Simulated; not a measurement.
# Timings for C2H6BNa: revPBE and r²SCAN

C2H6BNa has 10 atoms, and is taken here as neutral and with spin multiplicity 1. A geometry optimisation at the r²SCAN-D4/def2-SVP level (87 basis functions) needed 47 s, on 2 threads of an Arm Neoverse V2. Every run below took under a minute.

Neighbour distances at the start include: Na–B 2.32 Å, B–C 1.60 Å, Na–H 1.44 Å, C–H 1.09 Å. Geometry optimisation, computed with an electronic-structure code. Settings: def2-SVP (87 functions). r²SCAN-D4 took 47 s on 2 threads of an Arm Neoverse V2. Result: energy −266.72529 hartree, dipole 7.38 D.

Neighbour distances at the start include: Na–B 2.32 Å, B–C 1.60 Å, Na–H 1.37 Å, C–H 1.09 Å. Geometry optimisation, run with an electronic-structure code. Settings: def2-SVP (87 functions). revPBE took 28 s on 2 threads of an Arm Neoverse V1. Result: energy −266.75338 hartree, dipole 6.96 D.

The r²SCAN-D4 run was launched with `dft run input.yaml --threads 2 --pin off --max-ram 3072MiB --backend cpu --events-out ev --progress --plain --runs-dir out`.

Times are wall-clock times, each measured once on a host shared with other jobs, which makes it rough. The program was a development build of December 2026, and later builds may differ in speed. Unless noted, its times include a search for a lower state from other starts. The results hold for the settings shown, and need not be converged.
